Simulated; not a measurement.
C5H3BrN2: results and run times by method

C5H3BrN2 (SMILES C#Cn1ccnc1Br) has 11 atoms, and is taken here as neutral and with spin multiplicity 1. A run at the r²SCAN-D4/def2-SVP level (145 basis functions) took 4.5 s, on 2 threads of an Arm Neoverse V1.

Neighbour distances: C–Br 1.86 Å, C–N 1.30 to 1.38 Å, C–C 1.20 to 1.36 Å, C–H 1.05 to 1.07 Å. Single points, run with an electronic-structure code. Each run used 2 threads of an Arm Neoverse V1.

Method     Basis                     Energy (hartree)  HOMO–LUMO gap (eV)  Wall time  Notes
r²SCAN-D4  def2-SVP (145 functions)  −2875.18434       4.64                4.5 s      no search from other starts
HF         STO-3G (56 functions)     −2840.79236       –                   0.46 s

No ratio is drawn from the two times, since the runs differ in settings.

The r²SCAN-D4/def2-SVP run was launched with:
    dft run input.yaml --threads 2 --pin off --max-ram 5220MiB --events-out events.jsonl --progress --plain --runs-dir runs

Times are wall-clock times, each measured once on a shared host, where other jobs can slow it. The times of the program are those of a development build of December 2026. Unless noted, its times include a search for a lower state from other starts. The results hold for the settings shown, and need not be converged.
